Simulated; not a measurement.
# C3H2MgO at 2 levels of theory: results, times and hardware

C3H2MgO has 7 atoms, and is taken here as neutral and with spin multiplicity 1. A run at the r²SCAN-D4/def2-SVP level (84 basis functions) took 1.5 s, on 1 thread of an Intel Xeon Platinum 8488C (Sapphire Rapids). Every run below took under ten seconds.

Neighbour distances: Mg–C 2.22 to 2.54 Å, C–O 1.24 Å, C–C 1.21 to 1.43 Å, C–H 1.05 to 1.12 Å. Single points, run with an electronic-structure code. Each run used 1 thread of an Intel Xeon Platinum 8488C (Sapphire Rapids).

| Method | Basis | Energy (hartree) | Wall time | Notes |
| --- | --- | --- | --- | --- |
| r²SCAN-D4 | def2-SVP (84 functions) | −390.33726 | 1.5 s | no search from other starts |
| HF | STO-3G (31 functions) | −384.07580 | 0.18 s |  |

No cost ratio is given, since the runs differ in settings.

The r²SCAN-D4/def2-SVP run was launched with `dft run input.yaml --threads 1 --pin off --max-ram 2610MiB --events-out events.jsonl --progress --plain --runs-dir runs`.

Times are wall-clock times, each measured once on a shared host, where other jobs can slow it. The program was a development build of December 2026, and later builds may differ in speed. Unless noted, its times include a search for a lower state from other starts. Results belong to these settings; their convergence is not shown here.
